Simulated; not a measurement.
# What PBE0 and CCSD(T) cost for C2H2F

C2H2F (SMILES C=[C+]F) has 5 atoms, and is taken here with a charge of +1 and with spin multiplicity 3, which need not be its ground state. A run at the CCSD(T)/def2-TZVPP level (121 basis functions) took 35 s, on 2 threads of an Intel Xeon at 2.5 GHz (Skylake/Cascade Lake). Every run below took under a minute.

Neighbour distances: C–F 1.24 Å, C–C 1.40 Å, C–H 1.09 Å. Single points, run with an electronic-structure code. Settings: unrestricted. Each one ran with 2 threads of an Intel Xeon at 2.5 GHz (Skylake/Cascade Lake).
- PBE0 (def2-TZVPD, 132 functions; also forces): 5.7 s; energy −176.64792 hartree
- CCSD(T) (def2-TZVPP, 121 functions; 3 frozen orbitals): 35 s; energy −176.51005 hartree, correlation energy −0.52490 hartree

No ratio is drawn from the two times, since the runs differ in settings.

The CCSD(T)/def2-TZVPP run was launched with `dft run input.yaml --threads 2 --pin off --max-ram 4350MiB --events-out events.jsonl --progress --plain --runs-dir runs`.

Times are wall-clock times, each measured once on a host shared with other jobs, which makes it rough. The program was a development build of December 2026, and later builds may differ in speed. Unless noted, its times include a search for a lower state from other starts. Results belong to these settings; their convergence is not shown here.
